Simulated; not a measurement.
# How long does MP2 take for Ge3Te3?

Ge3Te3 has 6 atoms, and is taken here as neutral and with spin multiplicity 1. A run at the MP2/def2-TZVP level (294 basis functions) needed 18 s, on 4 threads of an Intel Xeon at 2.6 GHz, building on an earlier run. Every run below took under a minute.

Neighbour distances: Te–Te 2.76 Å, Ge–Te 2.62 to 2.76 Å, Ge–Ge 2.64 to 2.72 Å. Single points, computed with an electronic-structure code. Settings: def2-TZVP (294 functions); no search from other starts; core potential; started from an earlier run. Each run used 4 threads of an Intel Xeon at 2.6 GHz.
- PBE-D4 (also forces): 5.5 s; energy −7034.36828 hartree, HOMO–LUMO gap 1.37 eV, dipole 1.24 D
- r²SCAN-D4: 8.5 s; energy −7035.57980 hartree, HOMO–LUMO gap 1.53 eV
- HSE06-D4: 14 s; energy −7034.55567 hartree, HOMO–LUMO gap 1.99 eV
- LC-ωPBE: 8.0 s; energy −7034.48657 hartree, HOMO–LUMO gap 6.44 eV
- PBE0-D4: 12 s; energy −7034.55628 hartree, HOMO–LUMO gap 2.70 eV
- MP2 (39 frozen orbitals): 18 s; energy −7029.37252 hartree, correlation energy −2.12422 hartree

No ratio to PBE-D4 is drawn for the higher levels, since the runs differ in settings.

The MP2 run was launched with `dft run in.yaml --threads 4 --pin off --events-out ev --progress --plain --max-ram 4787MiB`.

Each time is the wall time of a single run on a host shared with other jobs, which makes it rough. The program was a development build of December 2026, and later builds may differ in speed. Results belong to these settings; their convergence is not shown here.
